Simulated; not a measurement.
# C2H3BrF2 at 9 levels of theory: results, times and hardware

C2H3BrF2 (SMILES FCC(F)Br) has 8 atoms, and is taken here as neutral and with spin multiplicity 3, which need not be its ground state. A run at the CCSD(T)/def2-SVP level (103 basis functions) took 8.3 min, on 1 thread of an Arm Neoverse V1.

Neighbour distances: C–Br 1.94 Å, C–F 1.36 to 1.37 Å, C–C 1.51 Å, C–H 1.09 to 1.10 Å. Single points, computed with an electronic-structure code. Settings: def2-SVP (103 functions); unrestricted. Each one ran with 1 thread of an Arm Neoverse V1.

| Method | Energy (hartree) | Correlation energy (hartree) | Wall time | Notes |
| --- | --- | --- | --- | --- |
| PBE | −2850.42658 | – | 23 s |  |
| SVWN5 | −2845.57148 | – | 12 s |  |
| r²SCAN | −2850.96044 | – | 67 s |  |
| HF | −2848.01342 | – | 20 s |  |
| B3LYP | −2851.12361 | – | 51 s |  |
| BHLYP | −2850.96153 | – | 55 s |  |
| CAM-B3LYP | −2851.12934 | – | 63 s |  |
| MP2 | −2848.86009 | −0.84667 | 20 s | 13 frozen orbitals |
| CCSD(T) | −2848.91301 | −0.89959 | 8.3 min | 13 frozen orbitals |

No ratio to PBE is drawn for the higher levels, because of different settings or searches for a lower state. MP2 gives 94 % of the correlation energy of CCSD(T).

The CCSD(T) run was launched with `dft run run.yaml --threads 1 --pin off --max-ram 2610MiB --events-out events.jsonl --progress --plain --runs-dir runs`.

Times are wall-clock times, each measured once on a shared host, where other jobs can slow it. The program was a development build of December 2026, and later builds may differ in speed. Unless noted, its times include a search for a lower state from other starts. The results hold for the settings shown, and need not be converged.
